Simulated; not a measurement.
# The cost of calculations on Hf2Te

The system is a crystal of composition Hf2Te. A relaxation of cell and atoms at the r²SCAN level (6 atoms, 12×12×4 k mesh) took 4.1 min, on 1 thread of a virtual AMD Turin (Zen 5). Every run below took under five minutes.

Starting cell: 6 atoms, space group P6_3/mmc, edges of 3.566, 3.566 and 12.829 Å, angles of 90°, 90° and 120°, 23.55 Å³ per atom. Relaxation of cell and atoms, computed with an electronic-structure code. Settings: plane waves to 500 eV with PAW; a 12×12×4 k mesh; no spin polarisation. r²SCAN took 4.1 min on 1 thread of a virtual AMD Turin (Zen 5). Result: relaxed volume 23.51 Å³/atom, no gap.

Starting cell: 6 atoms, space group P6_3/mmc, edges of 3.556, 3.556 and 12.389 Å, angles of 90°, 90° and 120°, 22.61 Å³ per atom. Relaxation of cell and atoms, run with an electronic-structure code. Settings: plane waves to 420 eV with PAW; a 6×6×2 k mesh; no spin polarisation. PBE took 45 s on 1 thread of an Arm Neoverse V2. Result: relaxed volume 23.72 Å³/atom, no gap.

The r²SCAN run was launched with `dft run input.yaml --threads 1 --pin off --max-ram 2560MiB --backend cpu --events-out ev --progress --plain --runs-dir out`.

Times are wall-clock times, each measured once on a host shared with other jobs, which makes it rough. The times of the program are those of a development build of December 2026. The results hold for the settings shown, and need not be converged.
